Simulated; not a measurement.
# The cost of calculations on C2H2OS

C2H2OS has 6 atoms, and is taken here with a charge of +1 and with spin multiplicity 2. A run at the CCSD(T)/def2-TZVPP level (163 basis functions) took 1.7 min, on 2 threads of an Arm Neoverse V2.

Neighbour distances include: C–S 1.75 Å, C–O 1.15 Å, C–C 1.31 Å, S–H 1.35 Å. Single points, run with an electronic-structure code. Settings: unrestricted. Each run used 2 threads of an Arm Neoverse V2.

| Method | Basis | Energy (hartree) | Correlation energy (hartree) | Wall time | Notes |
| --- | --- | --- | --- | --- | --- |
| PBE-D4 | def2-TZVPP (163 functions) | −550.18751 | – | 3.2 s |  |
| r²SCAN-D4 | def2-TZVPP (163 functions) | −550.41516 | – | 8.5 s |  |
| B3LYP-D4 | def2-TZVPP (163 functions) | −550.54343 | – | 5.0 s |  |
| PBE0-D4 | def2-TZVPP (163 functions) | −550.20882 | – | 4.1 s |  |
| ωB97M-V | def2-TZVPP (163 functions) | −550.44568 | – | 22 s |  |
| B2PLYP | def2-TZVPP (163 functions) | −550.27790 | – | 7.5 s | 8 frozen orbitals |
| MP2 | def2-QZVPP (301 functions) | −549.74479 | −0.71113 | 32 s | 8 frozen orbitals |
| CCSD(T) | def2-TZVPP (163 functions) | −549.74315 | −0.72725 | 1.7 min | 8 frozen orbitals |

No ratio to PBE-D4/def2-TZVPP is drawn for the higher levels, because of different settings or searches for a lower state.

The CCSD(T)/def2-TZVPP run was launched with `dft run in.yaml --threads 2 --pin off --events-out ev --progress --plain --max-ram 4352MiB`.

Each time is the wall time of a single run on a host shared with other jobs, which makes it rough. The program was a development build of December 2026, and later builds may differ in speed. Unless noted, its times include a search for a lower state from other starts. The results hold for the settings shown, and need not be converged.
